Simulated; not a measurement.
# How long does HSE06 take for NbB30P32?

The system is a supercell of composition NbB30P32 with a charge of −1 per cell. A run at the HSE06 level (63 atoms, 1×1×1 shifted k mesh) took 16 s, on one NVIDIA GB300 GPU and 8 threads of an Arm Neoverse V2. Every run below took under a minute.

Cell: 63 atoms, edges of 9.040 Å, angles of 90°, 11.73 Å³ per atom. Single point with forces, populations and analysis of states, computed with an electronic-structure code. Settings: plane waves to 420 eV with PAW; a 1×1×1 shifted k mesh; no spin polarisation; symmetry off. HSE06 took 16 s on one NVIDIA GB300 GPU and 8 threads of an Arm Neoverse V2. Result: largest force 0.264 eV/Å.

At one k point in this cell, the results of HSE06 may be off.

Starting cell: 63 atoms, edges of 9.040 Å, angles of 90°, 11.73 Å³ per atom. Its atoms' positions may differ from those above. Relaxation of the atoms, computed with an electronic-structure code. Further output: populations. Settings: plane waves to 420 eV with PAW; a 1×1×1 shifted k mesh; no spin polarisation; symmetry off. PBEsol took 12 s on one NVIDIA GB300 GPU and 8 threads of an Arm Neoverse V2. Result: gap 0.42 eV.

The HSE06 run was launched with `dft run in.yaml --threads 8 --pin off --max-ram 118750MiB --runs-dir r --events-out ev --progress --plain --backend cuda --devices 0,`.

Each time is the wall time of a single run on a host shared with other jobs, which makes it rough. Other jobs may have used the GPU too. The times of the program are those of a development build of December 2026. Gaps lie between the cell's highest filled and lowest empty level on the k mesh. Results belong to these settings; their convergence is not shown here.
